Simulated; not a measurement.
Timings for AlH2S: PBE, CCSD(T) and more

AlH2S has 4 atoms, and is taken here with a charge of +1 and with spin multiplicity 5, which need not be its ground state. A run at the CCSD(T)/def2-QZVPP level (200 basis functions) finished in 19 s, on 4 threads of an Arm Neoverse V2.

Neighbour distances: Al–S 2.20 Å, Al–H 1.77 Å. Single points, computed with an electronic-structure code.

Method    Basis                       Energy (hartree)  Correlation energy (hartree)  Wall time  Hardware                                            Notes
PBE       6-31G (30 functions)        −640.91220        –                             1.6 s      1 thread, AMD EPYC 7R13 (Zen 3)                     unrestricted
revPBE    6-31G (30 functions)        −641.10423        –                             1.9 s      1 thread, AMD EPYC 7R13 (Zen 3)                     unrestricted
r²SCAN    6-31G (30 functions)        −641.17242        –                             1.9 s      1 thread, AMD EPYC 7R13 (Zen 3)                     unrestricted; also forces
HF        6-31G (30 functions)        −640.06177        –                             0.34 s     1 thread, AMD EPYC 7R13 (Zen 3)                     unrestricted
B3LYP     6-31G (30 functions)        −641.25951        –                             0.95 s     1 thread, AMD EPYC 7R13 (Zen 3)                     unrestricted
PBE0      6-31G (30 functions)        −640.96430        –                             1.5 s      1 thread, AMD EPYC 7R13 (Zen 3)                     unrestricted; also forces
ωB97M-V   6-31G (30 functions)        −641.16268        –                             4.7 s      1 thread, AMD EPYC 7R13 (Zen 3)                     unrestricted; also forces
B2PLYP    6-31G (30 functions)        −640.92510        –                             0.94 s     1 thread, AMD EPYC 7R13 (Zen 3)                     10 frozen orbitals; unrestricted
RPA@PBE   6-31G (30 functions)        −640.19671        −0.15348                      2.4 s      1 thread, AMD EPYC 7R13 (Zen 3)                     10 frozen orbitals; unrestricted
CCSD(T)   def2-QZVPP (200 functions)  −640.43708        −0.24446                      19 s       4 threads, Arm Neoverse V2                          10 frozen orbitals; unrestricted
CCSDT(Q)  6-31G (30 functions)        −640.14030        −0.07852                      3.9 s      1 thread, AMD EPYC 7R13 (Zen 3)                     10 frozen orbitals; unrestricted
CCSDTQ    6-31G (30 functions)        −640.14030        −0.07851                      20 s       1 × NVIDIA H100 + 2 threads, AMD EPYC 7R13 (Zen 3)  10 frozen orbitals; unrestricted
full CI   6-31G (30 functions)        −640.14028        –                             16 s       1 × NVIDIA H100 + 2 threads, AMD EPYC 7R13 (Zen 3)  10 frozen orbitals; restricted open-shell

No ratio to PBE/6-31G is drawn for the higher levels, because of different hardware or settings or searches for a lower state.

The CCSD(T)/def2-QZVPP run was launched with:
    dft run in.yaml --threads 4 --pin off --events-out ev --progress --plain --max-ram 9574MiB

Each time is the wall time of a single run on a host shared with other jobs, which makes it rough. Other jobs may have used the GPU too. The program was a development build of December 2026, and later builds may differ in speed. Unless noted, its times include a search for a lower state from other starts. The results hold for the settings shown, and need not be converged.
